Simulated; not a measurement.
C2H6AlNSi: results and run times by method

C2H6AlNSi has 11 atoms, and is taken here as neutral and with spin multiplicity 1. A run at the CCSD(T)/def2-TZVPP level (261 basis functions) finished in 1.9 min, on 4 threads of an Arm Neoverse V1. Every run below took under five minutes.

Neighbour distances include: Al–Si 2.42 Å, Al–N 1.86 Å, Si–C 1.94 Å, Al–C 1.94 to 2.44 Å. Single points, run with an electronic-structure code. Each run used 4 threads of an Arm Neoverse V1.

Method     Basis                       Energy (hartree)  Correlation energy (hartree)  HOMO–LUMO gap (eV)  Dipole (D)  Wall time  Notes
PBE-D4     def2-TZVPP (261 functions)  −666.08765        –                             2.49                1.76        2.7 s      also forces
r²SCAN-D4  def2-TZVPP (261 functions)  −666.40634        –                             2.93                1.80        5.5 s      also forces
PBE0-D4    def2-TZVPP (261 functions)  −666.14752        –                             4.66                –           3.2 s
ωB97M-V    def2-TZVPP (261 functions)  −666.44004        –                             8.61                1.94        13 s       also forces
ωB97X-V    def2-TZVPP (261 functions)  −666.41046        –                             8.95                –           8.5 s
B2PLYP     def2-TZVPP (261 functions)  −666.18418        –                             –                   –           6.0 s      13 frozen orbitals
MP2        def2-QZVPP (491 functions)  −665.36134        −0.76904                      –                   –           23 s       13 frozen orbitals
CCSD(T)    def2-TZVPP (261 functions)  −665.37183        −0.80123                      –                   –           1.9 min    13 frozen orbitals

On like hardware and at like settings, r²SCAN-D4/def2-TZVPP took about 2.0 times as long as PBE-D4/def2-TZVPP, and ωB97M-V/def2-TZVPP about 4.6 times. No ratio to PBE-D4/def2-TZVPP is drawn for the other higher levels, since the runs differ in settings.

The CCSD(T)/def2-TZVPP run was launched with:
    dft run in.yaml --threads 4 --pin off --events-out ev --progress --plain --max-ram 10444MiB

Times are wall-clock times, each measured once on a shared host, where other jobs can slow it. The times of the program are those of a development build of December 2026. Unless noted, its times include a search for a lower state from other starts. Results belong to these settings; their convergence is not shown here.
